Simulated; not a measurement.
SrBeI4: results and run times by method

The system is a periodic cell of composition SrBeI4. A relaxation of cell and atoms at the r²SCAN+rVV10 level (6 atoms, 4×4×4 k mesh) finished in 3.5 min, on 2 threads of an Arm Neoverse V1. Every run below took under five minutes.

Starting cell: 6 atoms, edges of 6.594 Å, angles of 103.7°, 112.6° and 112.3°, 36.51 Å³ per atom. Relaxation of cell and atoms, computed with an electronic-structure code. Settings: plane waves to 500 eV with PAW; a 4×4×4 k mesh; no spin polarisation. r²SCAN+rVV10 took 3.5 min on 2 threads of an Arm Neoverse V1. Result: relaxed volume 37.14 Å³/atom, gap 3.69 eV.

Starting cell: 6 atoms, space group I222, edges of 7.380 Å, angles of 128.6°, 122.7° and 80.5°, 42.49 Å³ per atom. Relaxation of cell and atoms, run with an electronic-structure code. Settings: plane waves to 420 eV with PAW; a 4×4×4 k mesh; no spin polarisation. PBEsol took 3.4 min on 2 threads of an Arm Neoverse V1. Result: relaxed volume 36.51 Å³/atom, gap 3.16 eV.

The r²SCAN+rVV10 run was launched with:
    dft run input.yaml --threads 2 --pin off --max-ram 2211MiB --backend cpu --events-out ev --progress --plain --runs-dir out

Each time is the wall time of a single run on a host shared with other jobs, which makes it rough. The program was a development build of December 2026, and later builds may differ in speed. Gaps are read on the k mesh, which can miss the band edges. Results belong to these settings; their convergence is not shown here.
